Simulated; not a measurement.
Ca32F63: results and run times by method

The system is a supercell of composition Ca32F63 with a charge of +1 per cell. A run at the HSE06 level (95 atoms, 1×1×1 shifted k mesh) finished in 50 s, on one NVIDIA GB300 GPU and 8 threads of an Arm Neoverse V2. Every run below took under a minute.

Cell: 95 atoms, edges of 10.843 Å, angles of 90°, 13.42 Å³ per atom. Single point with forces, populations and analysis of states, run with an electronic-structure code. Settings: plane waves to 420 eV with PAW; a 1×1×1 shifted k mesh; no spin polarisation; symmetry off. HSE06 took 50 s on one NVIDIA GB300 GPU and 8 threads of an Arm Neoverse V2. Result: gap 9.28 eV, largest force 0.047 eV/Å.

Starting cell: 95 atoms, edges of 10.843 Å, angles of 90°, 13.42 Å³ per atom. Its atoms' positions may differ from those above. Relaxation of the atoms, run with an electronic-structure code. Further output: populations. Settings: plane waves to 420 eV with PAW; a 1×1×1 shifted k mesh; no spin polarisation; symmetry off. PBEsol took 6.4 s on one NVIDIA GB300 GPU and 8 threads of an Arm Neoverse V2. Result: gap 7.17 eV.

The HSE06 run was launched with:
    dft run in.yaml --threads 8 --pin off --max-ram 118750MiB --runs-dir r --events-out ev --progress --plain --backend cuda --devices 0,

Each time is the wall time of a single run on a shared host, where other jobs can slow it. Other jobs may have used the GPU too. The program was a development build of December 2026, and later builds may differ in speed. Gaps lie between the cell's highest filled and lowest empty level on the k mesh. Results belong to these settings; their convergence is not shown here.
